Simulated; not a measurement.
# The cost of calculations on C5H6BrClO

C5H6BrClO (SMILES O=C1CCC(Cl)(Br)C1) has 14 atoms, and is taken here as neutral and with spin multiplicity 1. A run at the CCSD(T)/def2-SVP level (164 basis functions) finished in 60 s, on 4 threads of an Arm Neoverse V2. Every run below took under five minutes.

Neighbour distances include: C–Br 1.96 Å, C–Cl 1.81 Å, C–O 1.20 Å, C–C 1.52 to 1.54 Å. Single points, run with an electronic-structure code. Each run used 4 threads of an Arm Neoverse V2.
- PBE0 (def2-SVPD, 239 functions; also forces): 8.4 s; energy −3302.34555 hartree, HOMO–LUMO gap 6.27 eV, dipole 2.24 D
- MP2 (def2-TZVPP, 360 functions; 20 frozen orbitals): 12 s; energy −3301.24100 hartree, correlation energy −1.51969 hartree
- CCSD(T) (def2-SVP, 164 functions; 20 frozen orbitals): 60 s; energy −3300.26399 hartree, correlation energy −1.32064 hartree

No ratio to PBE0/def2-SVPD is drawn for MP2/def2-TZVPP or CCSD(T)/def2-SVP, since the runs differ in settings.

Another geometry was used too. Neighbour distances include: C–Br 1.97 Å, C–Cl 1.79 Å, C–O 1.20 Å, C–C 1.52 to 1.53 Å. Single point, computed with an electronic-structure code. Settings: def2-SVP (164 functions); no search from other starts. r²SCAN-D4 took 2.0 s on 4 threads of an Arm Neoverse V2. Result: energy −3302.88615 hartree.

The CCSD(T)/def2-SVP run was launched with `dft run input.yaml --threads 4 --pin off --max-ram 7830MiB --events-out events.jsonl --progress --plain --runs-dir runs`.

Times are wall-clock times, each measured once on a shared host, where other jobs can slow it. The program was a development build of December 2026, and later builds may differ in speed. Unless noted, its times include a search for a lower state from other starts. Results belong to these settings; their convergence is not shown here.
